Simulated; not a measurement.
# How long does r²SCAN take for C2H2Al2?

C2H2Al2 has 6 atoms, and is taken here as neutral and with spin multiplicity 1. A run at the r²SCAN-D4/def2-SVP level (74 basis functions) needed 2.4 s, on 1 thread of an Arm Neoverse V1. Every run below took under ten seconds.

Neighbour distances: Al–Al 2.82 Å, Al–C 1.94 to 2.38 Å, C–C 1.27 Å, Al–H 1.55 Å. Single points, computed with an electronic-structure code. Each one ran with 1 thread of an Arm Neoverse V1.

| Method | Basis | Energy (hartree) | Wall time | Notes |
| --- | --- | --- | --- | --- |
| r²SCAN-D4 | def2-SVP (74 functions) | −561.83060 | 2.4 s | no search from other starts |
| HF | STO-3G (30 functions) | −553.82933 | 0.16 s |  |

No cost ratio is given, since the runs differ in settings.

The r²SCAN-D4/def2-SVP run was launched with `dft run input.yaml --threads 1 --pin off --max-ram 2610MiB --events-out events.jsonl --progress --plain --runs-dir runs`.

Each time is the wall time of a single run on a host shared with other jobs, which makes it rough. The times of the program are those of a development build of December 2026. Unless noted, its times include a search for a lower state from other starts. Results belong to these settings; their convergence is not shown here.
